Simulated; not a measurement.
# GeHOCl at 2 levels of theory: results, times and hardware

GeHOCl (SMILES [OH][Ge][Cl]) has 4 atoms, and is taken here as neutral and with spin multiplicity 3, which need not be its ground state. A run at the PBE0/def2-TZVPD level (149 basis functions) finished in 9.0 s, on 1 thread of an Arm Neoverse V2. Every run below took under ten seconds.

Neighbour distances: Ge–Cl 2.24 Å, Ge–O 1.78 Å, O–H 0.97 Å. Single point, run with an electronic-structure code. Settings: def2-TZVPD (149 functions); unrestricted. PBE0 took 9.0 s on 1 thread of an Arm Neoverse V2. Result: energy −2612.54041 hartree.

Another geometry was used too. Neighbour distances: Ge–Cl 2.19 Å, Ge–O 1.75 Å, O–H 0.96 Å. Single point, run with an electronic-structure code. Settings: def2-SVP (69 functions); unrestricted; no search from other starts. r²SCAN-D4 took 3.0 s on 1 thread of an Arm Neoverse V2. Result: energy −2612.43785 hartree.

The PBE0/def2-TZVPD run was launched with `dft run input.yaml --threads 1 --pin off --max-ram 2610MiB --events-out events.jsonl --progress --plain --runs-dir runs`.

Times are wall-clock times, each measured once on a host shared with other jobs, which makes it rough. The program was a development build of December 2026, and later builds may differ in speed. Unless noted, its times include a search for a lower state from other starts. Results belong to these settings; their convergence is not shown here.
